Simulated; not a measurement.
# CaTiN2 at 3 levels of theory: results, times and hardware

The system is a crystal of composition CaTiN2. A run at the r²SCAN level (8 atoms, 12×12×4 k mesh) took 39 s, on 2 threads of an Arm Neoverse V2. Every run below took under a minute.

Cell: 8 atoms, space group P-3m1, edges of 3.738, 3.738 and 9.250 Å, angles of 90°, 90° and 120°, 13.99 Å³ per atom. Single points with forces, stress and bands on a path, run with an electronic-structure code. Settings: a 12×12×4 k mesh; no spin polarisation. Each one ran with 2 threads of an Arm Neoverse V2.

| Method | Basis | Gap (eV) | Pressure (GPa) | Largest force (eV/Å) | Wall time |
| --- | --- | --- | --- | --- | --- |
| PBE | PAW, 420 eV | 0.34 | 1.9 | 0.183 | 16 s |
| r²SCAN | PAW, 500 eV | 0.56 | 0.0 | 0.004 | 39 s |

No cost ratio is given, since the runs differ in settings.

Starting cell: 8 atoms, space group P-3m1, edges of 3.706, 3.706 and 9.223 Å, angles of 90°, 90° and 120°, 13.71 Å³ per atom. Relaxation of cell and atoms, run with an electronic-structure code. Further output: fields on a grid. Settings: plane waves to 500 eV with PAW; a 12×12×4 k mesh; no spin polarisation. r²SCAN+rVV10 took 41 s on 4 threads of an AMD EPYC 9R45 (Zen 5). Result: relaxed volume 13.86 Å³/atom, gap 0.54 eV.

The r²SCAN run was launched with `dft run input.yaml --threads 2 --pin off --max-ram 3686MiB --backend cpu --events-out ev --progress --plain --runs-dir out`.

Each time is the wall time of a single run on a host shared with other jobs, which makes it rough. The program was a development build of December 2026, and later builds may differ in speed. Gaps are read on the k mesh, which can miss the band edges. Results belong to these settings; their convergence is not shown here.
